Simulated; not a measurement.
The cost of calculations on C4H4BBrO

C4H4BBrO (SMILES Bc1cc(Br)co1) has 11 atoms, and is taken here as neutral and with spin multiplicity 1. A run at the CCSD(T)/def2-SVP level (136 basis functions) took 25 s, on 2 threads of an Intel Xeon 6975P-C (Granite Rapids). Every run below took under a minute.

Neighbour distances include: C–Br 1.88 Å, C–O 1.34 to 1.40 Å, C–C 1.39 to 1.42 Å, B–C 1.52 Å. Single points, run with an electronic-structure code. Each run used 2 threads of an Intel Xeon 6975P-C (Granite Rapids).

Method   Basis                       Energy (hartree)  Correlation energy (hartree)  Wall time  Notes
MP2      def2-TZVPP (290 functions)  −2827.04373       −1.23445                      14 s       15 frozen orbitals
CCSD(T)  def2-SVP (136 functions)    −2826.29182       −1.08498                      25 s       15 frozen orbitals

No cost ratio is given, since the runs differ in settings.

Another geometry was used too. Neighbour distances include: C–Br 1.88 Å, C–O 1.32 to 1.37 Å, C–C 1.37 to 1.40 Å, B–C 1.52 Å. Single point, run with an electronic-structure code. Settings: def2-SVP (136 functions); no search from other starts. r²SCAN-D4 took 2.1 s on 2 threads of an Intel Xeon 6975P-C (Granite Rapids). Result: energy −2828.36727 hartree, HOMO–LUMO gap 3.62 eV.

The CCSD(T)/def2-SVP run was launched with:
    dft run input.yaml --threads 2 --pin off --max-ram 5220MiB --events-out events.jsonl --progress --plain --runs-dir runs

Times are wall-clock times, each measured once on a host shared with other jobs, which makes it rough. The times of the program are those of a development build of December 2026. Unless noted, its times include a search for a lower state from other starts. Results belong to these settings; their convergence is not shown here.
